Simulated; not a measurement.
How long does r²SCAN take for B3Si?

The system is a crystal of composition B3Si. A run at the r²SCAN level (16 atoms, 6×6×6 k mesh) needed 10 s, on 1 thread of an AMD EPYC 9R45 (Zen 5). Every run below took under a minute.

Cell: 16 atoms, space group R-3m, edges of 5.659 Å, angles of 67.2°, 9.25 Å³ per atom. Single points with forces and stress, run with an electronic-structure code. Settings: a 6×6×6 k mesh; no spin polarisation. Each run used 1 thread of an AMD EPYC 9R45 (Zen 5).

Method  Basis        Gap (eV)  Pressure (GPa)  Largest force (eV/Å)  Wall time
PBE     PAW, 420 eV  none      0.0             0.012                 4.7 s
r²SCAN  PAW, 500 eV  none      −1.2            0.229                 10 s

No ratio is drawn from the two times, since the runs differ in settings.

The r²SCAN run was launched with:
    dft run input.yaml --threads 1 --pin off --max-ram 2560MiB --backend cpu --events-out ev --progress --plain --runs-dir out

Each time is the wall time of a single run on a host shared with other jobs, which makes it rough. The times of the program are those of a development build of December 2026. Results belong to these settings; their convergence is not shown here.
